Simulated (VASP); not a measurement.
# PuF3 at 3 levels of theory: results, times and hardware

The system is a crystal of composition PuF3. A run at the r²SCAN level (4 atoms, 12×12×12 k mesh) finished in 13 min in VASP, with 4 MPI ranks on an Intel Xeon Platinum 8559C (Emerald Rapids).

Cell: 4 atoms, space group I4/mmm, edges of 4.295 Å, angles of 127.8°, 127.8° and 77°, 12.01 Å³ per atom. Single points with forces, stress and populations, run with VASP 6.6.1. Settings: a 12×12×12 k mesh; spin-polarised.

| Method | Basis | Gap (eV) | Pressure (GPa) | Net moment (μB) | Wall time | Hardware |
| --- | --- | --- | --- | --- | --- | --- |
| PBE | PAW (F, Pu), 600 eV | none | −0.7 | 5.00 | 6.7 min | 1 MPI rank, Intel Xeon 6975P-C (Granite Rapids) |
| PBEsol | PAW (F, Pu), 600 eV | none | −8.0 | 5.00 | 15 min | 1 MPI rank, Intel Xeon Platinum 8375C (Ice Lake) |
| r²SCAN | PAW (F, Pu), 800 eV | none | −4.4 | 5.00 | 13 min | 4 MPI ranks, Intel Xeon Platinum 8559C (Emerald Rapids) |

No ratio to PBE is drawn for r²SCAN, since the runs differ in hardware and settings. The time of r²SCAN includes a first step with PBE, which took 3.2 min.

Each step of the r²SCAN run was launched with `mpirun -np 4 vasp_std > vasp.out`.

Each time is the wall time of a single run on a shared host, where other jobs can slow it. Some runs may not have reached the lowest state. The results hold for the settings shown, and need not be converged.
